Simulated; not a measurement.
SiNH6OF at 12 levels of theory: results, times and hardware

SiNH6OF has 10 atoms, and is taken here as neutral and with spin multiplicity 1. A run at the CCSD(T)/def2-TZVPP level (219 basis functions) needed 1.7 min, on 4 threads of an Intel Xeon at 2.5 GHz. Every run below took under five minutes.

Neighbour distances include: Si–F 1.61 Å, Si–O 1.65 Å, Si–H 1.47 to 1.48 Å, O–H 0.96 Å. No bond of normal length joins SiH3OF and NH3, which come within 2.71 Å. The geometry need not be a minimum. Single points, run with an electronic-structure code. Hardware for each run: 4 threads of an Intel Xeon at 2.5 GHz.

Method     Basis                       Energy (hartree)  Correlation energy (hartree)  HOMO–LUMO gap (eV)  Wall time  Notes
BLYP-D4    def2-TZVPP (219 functions)  −523.11618        –                             –                   2.6 s
PBE-D4     def2-TZVPP (219 functions)  −522.75477        –                             –                   2.7 s
B97M-V     def2-TZVPP (219 functions)  −523.00862        –                             –                   8.0 s
r²SCAN-D4  def2-TZVPP (219 functions)  −523.01779        –                             –                   4.5 s
HF         STO-3G (30 functions)       −514.70657        –                             –                   0.41 s
B3LYP-D4   def2-TZVPP (219 functions)  −523.19191        –                             –                   3.8 s
PBE0-D4    def2-TZVPP (219 functions)  −522.79000        –                             8.81                4.1 s
ωB97M-V    def2-TZVPP (219 functions)  −523.05424        –                             –                   9.0 s
PBE-QIDH   def2-TZVPP (219 functions)  −522.67944        –                             –                   7.5 s      8 frozen orbitals
MP2        def2-QZVPP (421 functions)  −522.36543        −0.92852                      –                   31 s       8 frozen orbitals
RPA@PBE    def2-TZVPP (219 functions)  −522.72978        −1.36573                      –                   7.0 s      8 frozen orbitals
CCSD(T)    def2-TZVPP (219 functions)  −522.32890        −0.91308                      –                   1.7 min    8 frozen orbitals

With matching settings and hardware, PBE-QIDH/def2-TZVPP took about 2.8 times as long as PBE-D4/def2-TZVPP, RPA@PBE/def2-TZVPP about 2.6 times and CCSD(T)/def2-TZVPP about 37 times. No ratio to PBE-D4/def2-TZVPP is drawn for MP2/def2-QZVPP, since the runs differ in settings.

The CCSD(T)/def2-TZVPP run was launched with:
    dft run in.yaml --threads 4 --pin off --events-out ev --progress --plain --max-ram 9574MiB

Times are wall-clock times, each measured once on a host shared with other jobs, which makes it rough. The program was a development build of December 2026, and later builds may differ in speed. Unless noted, its times include a search for a lower state from other starts. Results belong to these settings; their convergence is not shown here.
